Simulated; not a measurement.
How long does r²SCAN take for CuGaNH4S?

CuGaNH4S has 8 atoms, and is taken here with a charge of +1 and with spin multiplicity 1. A run at the r²SCAN-D4/def2-SVP level (115 basis functions) needed 2.3 s, on 2 threads of an Intel Xeon Platinum 8488C (Sapphire Rapids). Every run below took under ten seconds.

Neighbour distances include: Cu–Ga 2.43 Å, Ga–S 2.36 Å, Cu–S 2.29 Å, Ga–N 1.84 Å. Single points, run with an electronic-structure code. Each one ran with 2 threads of an Intel Xeon Platinum 8488C (Sapphire Rapids).

Method     Basis                     Energy (hartree)  HOMO–LUMO gap (eV)  Wall time  Notes
r²SCAN-D4  def2-SVP (115 functions)  −4019.77887       2.65                2.3 s      no search from other starts
HF         STO-3G (54 functions)     −3970.30414       –                   3.9 s

No ratio is drawn from the two times, since the runs differ in settings.

The r²SCAN-D4/def2-SVP run was launched with:
    dft run input.yaml --threads 2 --pin off --max-ram 4350MiB --events-out events.jsonl --progress --plain --runs-dir runs

Each time is the wall time of a single run on a host shared with other jobs, which makes it rough. The program was a development build of December 2026, and later builds may differ in speed. Unless noted, its times include a search for a lower state from other starts. The results hold for the settings shown, and need not be converged.
